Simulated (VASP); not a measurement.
# The cost of calculations on Hg6Tl2

The system is a slab of composition Hg6Tl2. A run at the r²SCAN level (8 atoms, 4×4×1 k mesh) took 9.4 min in VASP, with 1 MPI rank on an AMD EPYC (Zen 5). Every run below took under ten minutes.

Cell: 8 atoms, edges of 4.624, 4.624 and 16.936 Å, angles of 90°. Single points with forces and stress, run with VASP 6.6.1. Settings: a 4×4×1 k mesh; no spin polarisation. Hardware for each run: 1 MPI rank on an AMD EPYC (Zen 5).

| Method | Basis | Gap (eV) | Largest force (eV/Å) | Wall time | Notes |
| --- | --- | --- | --- | --- | --- |
| PBE | PAW (Hg, Tl_d), 400 eV | none | 0.580 | 2.3 min |  |
| r²SCAN | PAW (Hg, Tl_d), 440 eV | none | 0.479 | 9.4 min | also fields on a grid |

No cost ratio is given, since the runs differ in settings. The time of r²SCAN includes a first step with PBE, which took 2.6 min.

Each step of the r²SCAN run was launched with `mpirun -np 1 vasp_std > vasp.out`.

Each time is the wall time of a single run on a shared host, where other jobs can slow it. The results hold for the settings shown, and need not be converged.
